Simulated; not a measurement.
# BeSnP2 at 3 levels of theory: results, times and hardware

The system is a crystal of composition BeSnP2. A run at the r²SCAN level (8 atoms, 6×4×4 k mesh) finished in 21 s, on 2 threads of an Arm Neoverse V2. Every run below took under a minute.

Cell: 8 atoms, space group Pmc2_1, edges of 3.842, 6.580 and 6.318 Å, angles of 90°, 19.96 Å³ per atom. Single points with forces, stress and bands on a path, run with an electronic-structure code. Settings: a 6×4×4 k mesh; no spin polarisation. Each one ran with 2 threads of an Arm Neoverse V2.
- PBE (plane waves to 420 eV with PAW): 12 s; gap 0.51 eV, pressure 1.2 GPa, largest force 0.257 eV/Å
- r²SCAN (plane waves to 500 eV with PAW): 21 s; gap 0.72 eV, pressure 0.0 GPa, largest force 0.004 eV/Å

No ratio is drawn from the two times, since the runs differ in settings.

Starting cell: 8 atoms, space group Pmc2_1, edges of 3.823, 6.535 and 6.277 Å, angles of 90°, 19.60 Å³ per atom. Relaxation of cell and atoms, computed with an electronic-structure code. Settings: plane waves to 500 eV with PAW; a 6×4×4 k mesh; no spin polarisation. r²SCAN+rVV10 took 48 s on 4 threads of an Arm Neoverse V2. Result: relaxed volume 19.80 Å³/atom, gap 0.68 eV.

The r²SCAN run was launched with `dft run input.yaml --threads 2 --pin off --max-ram 3686MiB --backend cpu --events-out ev --progress --plain --runs-dir out`.

Each time is the wall time of a single run on a host shared with other jobs, which makes it rough. The times of the program are those of a development build of December 2026. Gaps are read on the k mesh, which can miss the band edges. The results hold for the settings shown, and need not be converged.
